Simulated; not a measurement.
# Timings for C2H2LiO: HF and r²SCAN

C2H2LiO (SMILES [CH2][C+]1[Li-][O]1) has 6 atoms, and is taken here as neutral and with spin multiplicity 2. A run at the r²SCAN-D4/def2-SVP level (61 basis functions) finished in 5.1 s, on 1 thread of an Intel Xeon at 2.5 GHz (Skylake/Cascade Lake). Every run below took under ten seconds.

Neighbour distances include: C–O 1.25 Å, C–C 1.31 Å, Li–O 1.67 Å, Li–C 2.45 Å. Single points, computed with an electronic-structure code. Settings: unrestricted. Each one ran with 1 thread of an Intel Xeon at 2.5 GHz (Skylake/Cascade Lake).

| Method | Basis | Energy (hartree) | Wall time | Notes |
| --- | --- | --- | --- | --- |
| r²SCAN-D4 | def2-SVP (61 functions) | −159.89475 | 5.1 s | no search from other starts |
| HF | STO-3G (22 functions) | −157.04928 | 1.9 s |  |

No ratio is drawn from the two times, since the runs differ in settings. ⟨S²⟩ of the unrestricted determinant reaches 0.91, against 0.75 for a pure spin state.

The r²SCAN-D4/def2-SVP run was launched with `dft run input.yaml --threads 1 --pin off --max-ram 2610MiB --events-out events.jsonl --progress --plain --runs-dir runs`.

Times are wall-clock times, each measured once on a shared host, where other jobs can slow it. The times of the program are those of a development build of December 2026. Unless noted, its times include a search for a lower state from other starts. The results hold for the settings shown, and need not be converged.
